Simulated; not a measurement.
# How long does CCSD(T) take for Br2Cl?

Br2Cl has 3 atoms, and is taken here with a charge of −1 and with spin multiplicity 1. A run at the CCSD(T)/def2-TZVPPD level (165 basis functions) needed 8.5 s, on 4 threads of an Arm Neoverse V2. Every run below took under ten seconds.

Neighbour distances: Br–Br 2.56 Å, Br–Cl 2.42 Å. Single points, computed with an electronic-structure code. Each one ran with 4 threads of an Arm Neoverse V2.

| Method | Basis | Energy (hartree) | Correlation energy (hartree) | HOMO–LUMO gap (eV) | Wall time | Notes |
| --- | --- | --- | --- | --- | --- | --- |
| BLYP-D4 | def2-TZVPPD (165 functions) | −5608.70817 | – | – | 1.3 s |  |
| PBE-D4 | def2-TZVPPD (165 functions) | −5607.69453 | – | – | 1.1 s |  |
| B97M-V | def2-TZVPPD (165 functions) | −5607.59395 | – | – | 4.4 s |  |
| r²SCAN-D4 | def2-TZVPPD (165 functions) | −5608.58485 | – | – | 2.8 s |  |
| HF | STO-3G (45 functions) | −5543.84293 | – | – | 0.10 s |  |
| B3LYP-D4 | def2-TZVPPD (165 functions) | −5608.72295 | – | – | 2.1 s |  |
| HSE06-D4 | def2-TZVPPD (165 functions) | −5607.89862 | – | – | 2.1 s |  |
| PBE0-D4 | def2-TZVPPD (165 functions) | −5607.89664 | – | 4.64 | 2.0 s |  |
| B2PLYP | def2-TZVPPD (165 functions) | −5607.74436 | – | – | 3.2 s | 23 frozen orbitals |
| MP2 | def2-QZVPPD (275 functions) | −5605.95852 | −1.43207 | – | 7.5 s | 23 frozen orbitals |
| CCSD(T) | def2-TZVPPD (165 functions) | −5605.24412 | −0.82802 | – | 8.5 s | 23 frozen orbitals |

At the same numerical settings on the same kind of machine, PBE0-D4/def2-TZVPPD took about 1.9 times as long as PBE-D4/def2-TZVPPD, B2PLYP/def2-TZVPPD about 2.9 times and CCSD(T)/def2-TZVPPD about 7.7 times. No ratio to PBE-D4/def2-TZVPPD is drawn for MP2/def2-QZVPPD, since the runs differ in settings.

The CCSD(T)/def2-TZVPPD run was launched with `dft run in.yaml --threads 4 --pin off --events-out ev --progress --plain --max-ram 9574MiB`.

Times are wall-clock times, each measured once on a shared host, where other jobs can slow it. The program was a development build of December 2026, and later builds may differ in speed. Unless noted, its times include a search for a lower state from other starts. Results belong to these settings; their convergence is not shown here.
